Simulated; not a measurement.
# How long does CCSD(T) take for Na6B?

Na6B has 7 atoms, and is taken here with a charge of +1 and with spin multiplicity 1. A run at the CCSD(T)/def2-SVP level (104 basis functions) finished in 22 s, on 4 threads of an Arm Neoverse V1, building on an earlier run.

Neighbour distances: Na–Na 3.51 to 3.53 Å, Na–B 2.61 to 2.62 Å. No bond of normal length joins Na4B, Na and Na, which come within 3.16 Å. Single points, run with an electronic-structure code. Settings: no search from other starts. Hardware for each run: 4 threads of an Arm Neoverse V1.

| Method | Basis | Energy (hartree) | Correlation energy (hartree) | HOMO–LUMO gap (eV) | Wall time | Notes |
| --- | --- | --- | --- | --- | --- | --- |
| PBE-D4 | def2-TZVP (223 functions) | −997.69727 | – | 0.64 | 4.6 s | started from an earlier run; also forces |
| r²SCAN-D4 | def2-TZVP (223 functions) | −998.20732 | – | 0.71 | 9.0 s | started from an earlier run |
| HF | STO-3G (59 functions) | −982.57662 | – | 5.68 | 0.20 s |  |
| CAM-B3LYP-D4 | def2-TZVP (223 functions) | −998.31208 | – | 2.87 | 7.5 s | started from an earlier run |
| PBE0-D4 | def2-TZVP (223 functions) | −997.77262 | – | 1.53 | 7.5 s | started from an earlier run |
| ωB97X-V | def2-TZVP (223 functions) | −998.15432 | – | 4.15 | 18 s | started from an earlier run |
| MP2 | def2-TZVP (223 functions) | −996.77835 | −1.20690 | – | 7.5 s | 7 frozen orbitals; started from an earlier run |
| CCSD(T) | def2-SVP (104 functions) | −995.41583 | −0.22074 | – | 22 s | 7 frozen orbitals; started from an earlier run |

No ratio to PBE-D4/def2-TZVP is drawn for the higher levels, since the runs differ in settings.

The CCSD(T)/def2-SVP run was launched with `dft run in.yaml --threads 4 --pin off --events-out ev --progress --plain --max-ram 4787MiB`.

Each time is the wall time of a single run on a host shared with other jobs, which makes it rough. The program was a development build of December 2026, and later builds may differ in speed. Results belong to these settings; their convergence is not shown here.
